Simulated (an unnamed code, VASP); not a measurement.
# Timings for Ga4BiN3: PBE, HSE06 and more

The system is a crystal of composition Ga4BiN3. A run at the HSE06 level (8 atoms, 4×4×4 k mesh) took 66 s in the unnamed code, on one NVIDIA H100 GPU and 2 threads of an AMD EPYC 7R13 (Zen 3).

Cell: 8 atoms, space group I-42m, edges of 5.949 Å, angles of 129.8°, 129.8° and 73.7°, 15.15 Å³ per atom. Single points with forces, stress and bands on a path, run with the unnamed code. Settings: no spin polarisation.

| Method | Basis | k mesh | Gap (eV) | Pressure (GPa) | Largest force (eV/Å) | Wall time | Hardware |
| --- | --- | --- | --- | --- | --- | --- | --- |
| PBE | PAW, 420 eV | 8×8×8 | none | 4.3 | 0.180 | 23 s | 2 threads, AMD EPYC 7R13 (Zen 3) |
| r²SCAN | PAW, 500 eV | 8×8×8 | none | 0.0 | 0.005 | 28 s | 2 threads, AMD EPYC 7R13 (Zen 3) |
| HSE06 | PAW, 420 eV | 4×4×4 | none | −0.5 | 0.032 | 66 s | 1 × NVIDIA H100 + 2 threads, AMD EPYC 7R13 (Zen 3) |

No ratio to PBE is drawn for r²SCAN or HSE06, since the runs differ in hardware or settings.

Starting cell: 8 atoms, space group I-42m, edges of 6.006 Å, angles of 129.5°, 129.5° and 74.1°, 15.70 Å³ per atom. Relaxation of cell and atoms, computed with VASP 6.6.1. Settings: plane waves to 660 eV with PAW (Bi_d, Ga_d, N); a 6×6×6 k mesh; no spin polarisation; r²SCAN. Result: relaxed volume 15.19 Å³/atom, no gap.

Each step of the r²SCAN (VASP) run was launched with `mpirun -np 1 vasp_std > vasp.out`.

Times are wall-clock times, each measured once on a shared host, where other jobs can slow it. Other jobs may have used the GPU too. The unnamed code was a development build of December 2026, and later builds may differ in speed. Results belong to these settings; their convergence is not shown here.
